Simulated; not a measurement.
# Timings for C2H9NSi: PBE, PBE0 and more

C2H9NSi has 13 atoms, and is taken here as neutral and with spin multiplicity 3, which need not be its ground state. A run at the PBE0-D4/def2-TZVP level (184 basis functions) finished in 3.6 s, on 4 threads of an Intel Xeon at 2.6 GHz. Every run below took under ten seconds.

Neighbour distances include: Si–N 1.73 Å, Si–C 1.87 Å, C–N 1.44 Å, Si–H 1.50 to 1.51 Å. Single points, run with an electronic-structure code. Settings: def2-TZVP (184 functions); unrestricted; no search from other starts. Each run used 4 threads of an Intel Xeon at 2.6 GHz.
- PBE-D4 (started from an earlier run): 2.7 s; energy −425.42654 hartree
- r²SCAN-D4 (started from an earlier run): 4.2 s; energy −425.64575 hartree
- PBE0-D4: 3.6 s; energy −425.46752 hartree

No ratio to PBE-D4 is drawn for r²SCAN-D4 or PBE0-D4, because of different settings or a start from an earlier run.

The PBE0-D4 run was launched with `dft run in.yaml --threads 4 --pin off --events-out ev --progress --plain --max-ram 3916MiB`.

Times are wall-clock times, each measured once on a host shared with other jobs, which makes it rough. The program was a development build of December 2026, and later builds may differ in speed. Results belong to these settings; their convergence is not shown here.
